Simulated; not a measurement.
# What PBE and PBE0 cost for C3H6Be

C3H6Be has 10 atoms, and is taken here as neutral and with spin multiplicity 3, which need not be its ground state. A run at the PBE0-D4/def2-TZVP level (148 basis functions) finished in 12 s, on 4 threads of an Intel Xeon at 2.5 GHz. Every run below took under a minute.

Neighbour distances: C–C 1.34 Å, Be–C 1.68 Å, C–H 1.09 to 1.10 Å. Single points, computed with an electronic-structure code. Settings: def2-TZVP (148 functions); unrestricted; no search from other starts. Each one ran with 4 threads of an Intel Xeon at 2.5 GHz.
- PBE-D4 (started from an earlier run): 8.6 s; energy −132.34048 hartree
- r²SCAN-D4 (started from an earlier run): 12 s; energy −132.46275 hartree
- PBE0-D4: 12 s; energy −132.37199 hartree

No ratio to PBE-D4 is drawn for r²SCAN-D4 or PBE0-D4, because of different settings or a start from an earlier run.

The PBE0-D4 run was launched with `dft run in.yaml --threads 4 --pin off --events-out ev --progress --plain --max-ram 3916MiB`.

Each time is the wall time of a single run on a shared host, where other jobs can slow it. The program was a development build of December 2026, and later builds may differ in speed. Results belong to these settings; their convergence is not shown here.
